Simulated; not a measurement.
What PBEsol and HSE06 cost for Ba7Hf8WO24

The system is a supercell of composition Ba7Hf8WO24 with a charge of −1 per cell. A run at the HSE06 level (40 atoms, 1×1×1 shifted k mesh) needed 19 s, on one NVIDIA GB200 GPU and 8 threads of an Arm Neoverse V2. Every run below took under a minute.

Cell: 40 atoms, edges of 8.315 Å, angles of 90°, 14.37 Å³ per atom. Single point with forces, populations and analysis of states, run with an electronic-structure code. Settings: plane waves to 420 eV with PAW; a 1×1×1 shifted k mesh; spin-polarised; symmetry off. HSE06 took 19 s on one NVIDIA GB200 GPU and 8 threads of an Arm Neoverse V2. Result: gap 2.19 eV, largest force 0.310 eV/Å, net moment 5.00 μB.

Starting cell: 40 atoms, edges of 8.315 Å, angles of 90°, 14.37 Å³ per atom. Its atoms' positions may differ from those above. Relaxation of the atoms, run with an electronic-structure code. Further output: populations. Settings: plane waves to 420 eV with PAW; a 1×1×1 shifted k mesh; spin-polarised; symmetry off. PBEsol took 12 s on one NVIDIA GB200 GPU and 8 threads of an Arm Neoverse V2. Result: gap 0.84 eV, net moment 5.00 μB.

The HSE06 run was launched with:
    dft run in.yaml --threads 8 --pin off --max-ram 118750MiB --runs-dir r --events-out ev --progress --plain --backend cuda --devices 0, --max-vram 170GiB

Times are wall-clock times, each measured once on a host shared with other jobs, which makes it rough. Other jobs may have used the GPU too. The times of the program are those of a development build of December 2026. With spin, its times can include a search for a lower state. Gaps lie between the cell's highest filled and lowest empty level on the k mesh. The 1×1×1 mesh is coarse, and a denser one would cost more. Results belong to these settings; their convergence is not shown here.
